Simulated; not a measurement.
# RbH at 3 levels of theory: results, times and hardware

The system is a crystal of composition RbH. A run at the r²SCAN level (2 atoms, 8×8×8 k mesh) needed 10 s, on 1 thread of an Arm Neoverse V1, building on an earlier run.

Cell: 2 atoms, space group Fm-3m, edges of 4.279 Å, angles of 120°, 120° and 90°, 27.69 Å³ per atom. Single points, computed with an electronic-structure code. Settings: an 8×8×8 k mesh; no spin polarisation. Each one ran with 1 thread of an Arm Neoverse V1.

| Method | Basis | Gap (eV) | Pressure (GPa) | Wall time | Notes |
| --- | --- | --- | --- | --- | --- |
| PBE | PAW, 420 eV | 2.92 | 0.0 | 19 s | also forces, stress, bands on a path, DOS, Bader charges, populations and fields on a grid |
| PBEsol | PAW, 420 eV | 2.73 | −0.7 | 18 s | also forces, stress, bands on a path, DOS, Bader charges and populations |
| r²SCAN | PAW, 500 eV | 3.33 | – | 10 s | started from an earlier run; also analysis of states |

No ratio to PBE is drawn for r²SCAN, since the runs differ in settings.

The r²SCAN run was launched with `dft run input.yaml --threads 1 --pin off --max-ram 2048MiB --backend cpu --events-out ev --progress --plain --runs-dir out`.

Times are wall-clock times, each measured once on a shared host, where other jobs can slow it. The program was a development build of December 2026, and later builds may differ in speed. Gaps are read on the k mesh, which can miss the band edges. The results hold for the settings shown, and need not be converged.
